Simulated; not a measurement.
# How long does CCSD(T) take for C4H8F2O?

C4H8F2O (SMILES CCC(F)(F)OC) has 15 atoms, and is taken here as neutral and with spin multiplicity 1. A run at the CCSD(T)/def2-SVP level (138 basis functions) needed 17 s, on 4 threads of an Intel Xeon Platinum 8375C (Ice Lake). Every run below took under a minute.

Neighbour distances: C–F 1.39 Å, C–O 1.36 to 1.43 Å, C–C 1.52 to 1.53 Å, C–H 1.10 to 1.11 Å. Single points, run with an electronic-structure code. Each run used 4 threads of an Intel Xeon Platinum 8375C (Ice Lake).
- MP2 (def2-TZVPP, 329 functions; 7 frozen orbitals): 6.0 s; energy −431.48014 hartree, correlation energy −1.42008 hartree
- CCSD(T) (def2-SVP, 138 functions; 7 frozen orbitals): 17 s; energy −430.75169 hartree, correlation energy −1.20171 hartree

No cost ratio is given, since the runs differ in settings.

Another geometry was used too. Neighbour distances: C–F 1.37 Å, C–O 1.34 to 1.43 Å, C–C 1.52 Å, C–H 1.09 Å. Single point, run with an electronic-structure code. Settings: def2-SVP (138 functions); no search from other starts. r²SCAN-D4 took 1.3 s on 4 threads of an Intel Xeon Platinum 8375C (Ice Lake). Result: energy −431.62085 hartree.

The CCSD(T)/def2-SVP run was launched with `dft run input.yaml --threads 4 --pin off --max-ram 7830MiB --events-out events.jsonl --progress --plain --runs-dir runs`.

Times are wall-clock times, each measured once on a host shared with other jobs, which makes it rough. The program was a development build of December 2026, and later builds may differ in speed. Unless noted, its times include a search for a lower state from other starts. Results belong to these settings; their convergence is not shown here.
